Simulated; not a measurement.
How long does CCSD(T) take for C2H5O?

C2H5O (SMILES C#C.[OH3+]) has 8 atoms, and is taken here with a charge of +1 and with spin multiplicity 1. A run at the CCSD(T)/def2-TZVPPD level (199 basis functions) needed 48 s, on 2 threads of an Arm Neoverse V1. Every run below took under a minute.

Neighbour distances: C–C 1.20 Å, O–H 0.97 to 1.07 Å, C–H 1.07 Å. No bond of normal length joins H3O and C2H2, which come within 1.79 Å. Single points, computed with an electronic-structure code. Each one ran with 2 threads of an Arm Neoverse V1.

Method     Basis                        Energy (hartree)  Correlation energy (hartree)  HOMO–LUMO gap (eV)  Wall time  Notes
PBE-D4     def2-TZVPPD (199 functions)  −153.94744        –                             –                   1.6 s
revPBE-D4  def2-TZVPPD (199 functions)  −154.09977        –                             –                   1.7 s
B97M-V     def2-TZVPPD (199 functions)  −154.10609        –                             –                   6.5 s
r²SCAN-D4  def2-TZVPPD (199 functions)  −154.04423        –                             –                   3.1 s
HF         STO-3G (20 functions)        −151.21268        –                             –                   0.10 s
B3LYP-D4   def2-TZVPPD (199 functions)  −154.14424        –                             –                   2.9 s
HSE06-D4   def2-TZVPPD (199 functions)  −153.94492        –                             –                   3.2 s
PBE0-D4    def2-TZVPPD (199 functions)  −153.95315        –                             8.50                2.7 s
B2PLYP     def2-TZVPPD (199 functions)  −154.01382        –                             –                   5.5 s      3 frozen orbitals
MP2        def2-QZVPPD (357 functions)  −153.83784        −0.61269                      –                   23 s       3 frozen orbitals
CCSD(T)    def2-TZVPPD (199 functions)  −153.83591        −0.61745                      –                   48 s       3 frozen orbitals

With matching settings and hardware, PBE0-D4/def2-TZVPPD took about 1.6 times as long as PBE-D4/def2-TZVPPD, B2PLYP/def2-TZVPPD about 3.3 times and CCSD(T)/def2-TZVPPD about 29 times. No ratio to PBE-D4/def2-TZVPPD is drawn for MP2/def2-QZVPPD, since the runs differ in settings.

The CCSD(T)/def2-TZVPPD run was launched with:
    dft run in.yaml --threads 2 --pin off --events-out ev --progress --plain --max-ram 5222MiB

Each time is the wall time of a single run on a shared host, where other jobs can slow it. The program was a development build of December 2026, and later builds may differ in speed. Unless noted, its times include a search for a lower state from other starts. The results hold for the settings shown, and need not be converged.
